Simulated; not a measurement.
# How long does CCSD(T) take for CH4MgSi?

CH4MgSi has 7 atoms, and is taken here as neutral and with spin multiplicity 1. A run at the CCSD(T)/def2-TZVPP level (161 basis functions) needed 9.0 s, on 2 threads of an Intel Xeon 6975P-C (Granite Rapids). Every run below took under ten seconds.

Neighbour distances include: Si–C 1.70 Å, Mg–C 2.04 Å, Si–H 1.49 Å, Mg–H 1.70 Å. Single points, computed with an electronic-structure code. Settings: def2-TZVPP (161 functions). Each run used 2 threads of an Intel Xeon 6975P-C (Granite Rapids).

| Method | Energy (hartree) | Correlation energy (hartree) | HOMO–LUMO gap (eV) | Wall time | Notes |
| --- | --- | --- | --- | --- | --- |
| PBE-D4 | −529.69765 | – | – | 0.85 s |  |
| r²SCAN-D4 | −529.94769 | – | – | 1.5 s |  |
| B3LYP-D4 | −530.08523 | – | – | 1.2 s |  |
| PBE0-D4 | −529.74788 | – | 5.22 | 1.1 s |  |
| ωB97M-V | −529.96596 | – | – | 3.2 s |  |
| CCSD(T) | −529.23152 | −0.55120 | – | 9.0 s | 7 frozen orbitals |

On like hardware and at like settings, ωB97M-V took about 2.2 times as long as r²SCAN-D4, and CCSD(T) about 6.0 times.

The CCSD(T) run was launched with `dft run in.yaml --threads 2 --pin off --events-out ev --progress --plain --max-ram 4352MiB`.

Times are wall-clock times, each measured once on a shared host, where other jobs can slow it. The program was a development build of December 2026, and later builds may differ in speed. Unless noted, its times include a search for a lower state from other starts. Results belong to these settings; their convergence is not shown here.
